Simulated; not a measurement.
NaTaN2 at 2 levels of theory: results, times and hardware

The system is a crystal of composition NaTaN2. A relaxation of cell and atoms at the r²SCAN level (4 atoms, 12×12×12 k mesh) finished in 2.2 min, on 1 thread of an Arm Neoverse V1.

Starting cell: 4 atoms, space group R-3m, edges of 5.976 Å, angles of 30.4°, 12.14 Å³ per atom. Relaxations of cell and atoms, computed with an electronic-structure code. Settings: a 12×12×12 k mesh; no spin polarisation. Hardware for each run: 1 thread of an Arm Neoverse V1.

Method  Basis        Relaxed volume (Å³/atom)  Gap (eV)  Wall time
PBE     PAW, 420 eV  12.14                     1.31      38 s
r²SCAN  PAW, 500 eV  11.89                     1.63      2.2 min

No cost ratio is given, since the runs differ in settings.

The r²SCAN run was launched with:
    dft run input.yaml --threads 1 --pin off --max-ram 2560MiB --backend cpu --events-out ev --progress --plain --runs-dir out

Times are wall-clock times, each measured once on a host shared with other jobs, which makes it rough. The program was a development build of December 2026, and later builds may differ in speed. Gaps are read on the k mesh, which can miss the band edges. Results belong to these settings; their convergence is not shown here.
